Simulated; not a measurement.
# AlSiH4F at 8 levels of theory: results, times and hardware

AlSiH4F has 7 atoms, and is taken here with a charge of +1 and with spin multiplicity 2. A run at the CCSD(T)/def2-TZVPP level (171 basis functions) needed 82 s, on 2 threads of an Arm Neoverse V1.

Neighbour distances: Al–Si 2.47 Å, Si–F 1.61 Å, Si–H 1.49 Å, Al–H 1.59 Å. Single points, computed with an electronic-structure code. Settings: unrestricted. Each one ran with 2 threads of an Arm Neoverse V1.

| Method | Basis | Energy (hartree) | Correlation energy (hartree) | Wall time | Notes |
| --- | --- | --- | --- | --- | --- |
| PBE-D4 | def2-TZVPP (171 functions) | −633.51967 | – | 4.9 s |  |
| r²SCAN-D4 | def2-TZVPP (171 functions) | −633.80639 | – | 12 s |  |
| B3LYP-D4 | def2-TZVPP (171 functions) | −633.95738 | – | 5.5 s |  |
| PBE0-D4 | def2-TZVPP (171 functions) | −633.56621 | – | 5.5 s |  |
| ωB97M-V | def2-TZVPP (171 functions) | −633.81966 | – | 17 s |  |
| B2PLYP | def2-TZVPP (171 functions) | −633.60600 | – | 10 s | 11 frozen orbitals |
| MP2 | def2-QZVPP (317 functions) | −632.86755 | −0.46653 | 28 s | 11 frozen orbitals |
| CCSD(T) | def2-TZVPP (171 functions) | −632.85858 | −0.47956 | 82 s | 11 frozen orbitals |

No ratio to PBE-D4/def2-TZVPP is drawn for the higher levels, because of different settings or searches for a lower state.

The CCSD(T)/def2-TZVPP run was launched with `dft run in.yaml --threads 2 --pin off --events-out ev --progress --plain --max-ram 4352MiB`.

Each time is the wall time of a single run on a shared host, where other jobs can slow it. The times of the program are those of a development build of December 2026. Unless noted, its times include a search for a lower state from other starts. The results hold for the settings shown, and need not be converged.
